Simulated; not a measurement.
# PtTl2Cl6 at 2 levels of theory: results, times and hardware

The system is a crystal of composition PtTl2Cl6. A relaxation of cell and atoms at the r²SCAN+rVV10 level (9 atoms, 6×6×6 k mesh) needed 2.1 min, on 4 threads of an Intel Xeon Platinum 8488C (Sapphire Rapids). Every run below took under five minutes.

Starting cell: 9 atoms, space group P-31m, edges of 6.940, 6.940 and 6.154 Å, angles of 90°, 90° and 120°, 28.52 Å³ per atom. Relaxation of cell and atoms, run with an electronic-structure code. Further output: fields on a grid. Settings: plane waves to 500 eV with PAW; a 6×6×6 k mesh; no spin polarisation. r²SCAN+rVV10 took 2.1 min on 4 threads of an Intel Xeon Platinum 8488C (Sapphire Rapids). Result: relaxed volume 28.68 Å³/atom, gap 1.19 eV.

Starting cell: 9 atoms, space group P-31m, edges of 6.634, 6.634 and 6.225 Å, angles of 90°, 90° and 120°, 26.36 Å³ per atom. Relaxation of cell and atoms, computed with an electronic-structure code. Further output: fields on a grid. Settings: plane waves to 420 eV with PAW; a 6×6×4 k mesh; no spin polarisation. PBEsol took 59 s on 4 threads of an Intel Xeon Platinum 8488C (Sapphire Rapids). Result: relaxed volume 28.52 Å³/atom, gap 0.96 eV.

The r²SCAN+rVV10 run was launched with `dft run input.yaml --threads 4 --pin off --max-ram 4608MiB --backend cpu --events-out ev --progress --plain --runs-dir out`.

Times are wall-clock times, each measured once on a host shared with other jobs, which makes it rough. The times of the program are those of a development build of December 2026. Gaps are read on the k mesh, which can miss the band edges. The results hold for the settings shown, and need not be converged.
